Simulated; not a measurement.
# How long does CCSD(T) take for Be2H2Cl2?

Be2H2Cl2 has 6 atoms, and is taken here with a charge of +1 and with spin multiplicity 2. A run at the CCSD(T)/def2-TZVPP level (150 basis functions) finished in 54 s, on 4 threads of an Arm Neoverse V1, building on an earlier run. Every run below took under a minute.

Neighbour distances: Be–Cl 2.00 Å, Be–H 1.34 Å. Single points, run with an electronic-structure code. Settings: unrestricted. Hardware for each run: 4 threads of an Arm Neoverse V1.
- PBE-D4 (def2-TZVP, 124 functions; no search from other starts; started from an earlier run): 1.4 s; energy −950.44021 hartree
- r²SCAN-D4 (def2-TZVP, 124 functions; no search from other starts; started from an earlier run): 3.4 s; energy −950.80085 hartree
- PBE0-D4 (def2-TZVP, 124 functions): 1.9 s; energy −950.51517 hartree
- CCSD(T) (def2-TZVPP, 150 functions; 10 frozen orbitals; no search from other starts; started from an earlier run): 54 s; energy −949.81100 hartree, correlation energy −0.59020 hartree

No ratio to PBE-D4/def2-TZVP is drawn for r²SCAN-D4/def2-TZVP, PBE0-D4/def2-TZVP or CCSD(T)/def2-TZVPP, because of different settings or a start from an earlier run. The T1 diagnostic reaches 0.064, so coupled cluster is less dependable here than usual.

The CCSD(T)/def2-TZVPP run was launched with `dft run in.yaml --threads 4 --pin off --events-out ev --progress --plain --max-ram 3916MiB`.

Times are wall-clock times, each measured once on a shared host, where other jobs can slow it. The times of the program are those of a development build of December 2026. Unless noted, its times include a search for a lower state from other starts. Results belong to these settings; their convergence is not shown here.
